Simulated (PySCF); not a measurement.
The cost of calculations on CH5InSe

CH5InSe has 8 atoms, and is taken here with a charge of +1 and with spin multiplicity 2. A run at the MP2/def2-TZVPP level (199 basis functions) needed 1.8 min in PySCF, on 1 thread of an Arm Neoverse V2.

Neighbour distances: In–Se 2.49 Å, C–Se 1.96 Å, In–H 1.71 to 1.72 Å, C–H 1.09 Å. Single points, computed with PySCF 2.14.0. Settings: def2-TZVPP (199 functions); unrestricted; core potential. Each one ran with 1 thread of an Arm Neoverse V2.

Method    Energy (hartree)  Correlation energy (hartree)  Wall time  Notes
PBE-D4    −2632.09633       –                             2.7 min
B3LYP-D4  −2632.62959       –                             2.7 min
PBE0-D4   −2632.18205       –                             2.5 min
MP2       −2630.28796       −0.70403                      1.8 min    14 frozen orbitals

No ratio to PBE-D4 is drawn for B3LYP-D4, PBE0-D4 or MP2, since the runs differ in settings.

The MP2 run was launched with:
    OMP_NUM_THREADS=1 python job.py

Times are wall-clock times, each measured once on a host shared with other jobs, which makes it rough. Results belong to these settings; their convergence is not shown here.
